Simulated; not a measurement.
# What PBE and HSE06 cost for BSi7O16

The system is a supercell of composition BSi7O16 with a charge of +1 per cell. A run at the HSE06 level (24 atoms, 1×1×1 shifted k mesh) finished in 10 s, on 8 threads of an Intel Xeon 6975P-C (Granite Rapids), building on an earlier run. Every run below took under a minute.

Cell: 24 atoms, edges of 8.726, 8.726 and 7.186 Å, angles of 65.7°, 65.7° and 48.6°, 15.27 Å³ per atom. Single points with forces, computed with an electronic-structure code. Settings: a 1×1×1 shifted k mesh; no spin polarisation. Each run used 8 threads of an Intel Xeon 6975P-C (Granite Rapids).

| Method | Basis | Gap (eV) | Largest force (eV/Å) | Wall time | Notes |
| --- | --- | --- | --- | --- | --- |
| PBE | PAW (an earlier set), 550 eV | 0.08 | 0.035 | 1.7 s |  |
| r²SCAN | PAW (an earlier set), 500 eV | 0.12 | 0.252 | 2.6 s |  |
| HSE06 | PAW (an earlier set), 420 eV | 0.70 | 0.608 | 10 s | started from an earlier run; also populations and analysis of states |

No ratio to PBE is drawn for r²SCAN or HSE06, since the runs differ in settings. At one k point in this cell, the results of HSE06 may be off.

The HSE06 run was launched with `dft run input.yaml --threads 8 --pin off --max-ram 19783MiB --backend cpu --events-out ev --progress --plain --runs-dir out`.

Each time is the wall time of a single run on a host shared with other jobs, which makes it rough. The times of the program are those of a development build of December 2026. Gaps lie between the cell's highest filled and lowest empty level on the k mesh. The 1×1×1 mesh is coarse, and a denser one would cost more. The results hold for the settings shown, and need not be converged.
